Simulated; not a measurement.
# HfNH4O2F at 12 levels of theory: results, times and hardware

HfNH4O2F (SMILES [NH2][Hf]([OH])([OH])[F]) has 9 atoms, and is taken here as neutral and with spin multiplicity 1. A run at the CCSD(T)/def2-TZVPP level (236 basis functions) took 4.7 min, on 4 threads of an Arm Neoverse V1. Every run below took under five minutes.

Neighbour distances include: Hf–F 1.93 Å, Hf–O 1.92 Å, Hf–N 2.04 Å, O–H 0.95 Å. Single points, computed with an electronic-structure code. Settings: core potential. Hardware for each run: 4 threads of an Arm Neoverse V1.

| Method | Basis | Energy (hartree) | Correlation energy (hartree) | HOMO–LUMO gap (eV) | Dipole (D) | Wall time | Notes |
| --- | --- | --- | --- | --- | --- | --- | --- |
| LDA | def2-TZVPP (236 functions) | −353.60348 | – | 5.02 | – | 1.4 s |  |
| revPBE-D4 | def2-TZVPP (236 functions) | −355.84482 | – | 4.97 | – | 2.2 s |  |
| B97M-V | def2-TZVPP (236 functions) | −355.79910 | – | 5.39 | – | 11 s |  |
| r²SCAN-D4 | def2-TZVPP (236 functions) | −355.76870 | – | 5.86 | 2.58 | 6.0 s | also forces |
| HSE06-D4 | def2-TZVPP (236 functions) | −355.53917 | – | 6.37 | – | 3.2 s |  |
| PBE0-D4 | def2-TZVPP (236 functions) | −355.55438 | – | 7.12 | – | 3.0 s |  |
| ωB97X-V | def2-TZVPP (236 functions) | −355.75837 | – | 11.21 | – | 9.0 s |  |
| PBE-QIDH | def2-TZVPP (236 functions) | −355.43451 | – | – | – | 6.0 s | 4 frozen orbitals |
| MP2 | def2-QZVPP (429 functions) | −355.26318 | −1.40508 | – | – | 18 s | 4 frozen orbitals |
| RPA@PBE | def2-TZVPP (236 functions) | −355.67923 | −1.91410 | – | – | 8.0 s | 4 frozen orbitals |
| CCSD(T) | def2-TZVPP (236 functions) | −355.16692 | −1.32432 | – | – | 4.7 min | 4 frozen orbitals |

With matching settings and hardware, PBE-QIDH/def2-TZVPP took about 4.5 times as long as LDA/def2-TZVPP, RPA@PBE/def2-TZVPP about 5.9 times and CCSD(T)/def2-TZVPP about 210 times. No ratio to LDA/def2-TZVPP is drawn for r²SCAN-D4/def2-TZVPP or MP2/def2-QZVPP, since the runs differ in settings.

Neighbour distances include: Hf–F 1.93 Å, Hf–O 1.92 Å, Hf–N 2.04 Å, O–H 0.95 Å. Single points, computed with an electronic-structure code. Settings: core potential.

| Method | Basis | Energy (hartree) | Correlation energy (hartree) | HOMO–LUMO gap (eV) | Dipole (D) | Wall time | Hardware | Notes |
| --- | --- | --- | --- | --- | --- | --- | --- | --- |
| PBE-D4 | def2-TZVPP (236 functions) | −355.59166 | – | 4.97 | 2.55 | 4.0 s | 2 threads, AMD EPYC 7R13 (Zen 3) | also forces |
| MP2 | def2-QZVPP (429 functions) | −355.26319 | −1.40507 | – | – | 2.7 s | 1 × NVIDIA H100 + 2 threads, AMD EPYC 7R13 (Zen 3) | 4 frozen orbitals |
| CCSD(T) | def2-TZVPP (236 functions) | −355.16692 | −1.32431 | – | – | 4.5 s | 1 × NVIDIA H100 + 2 threads, AMD EPYC 7R13 (Zen 3) | 4 frozen orbitals |

No ratio to PBE-D4/def2-TZVPP is drawn for MP2/def2-QZVPP or CCSD(T)/def2-TZVPP, since the runs differ in hardware and settings.

The CCSD(T)/def2-TZVPP (CPU) run was launched with `dft run in.yaml --threads 4 --pin off --events-out ev --progress --plain --max-ram 10444MiB`.

Times are wall-clock times, each measured once on a host shared with other jobs, which makes it rough. Other jobs may have used the GPU too. The times of the program are those of a development build of December 2026. Unless noted, its times include a search for a lower state from other starts. The results hold for the settings shown, and need not be converged.
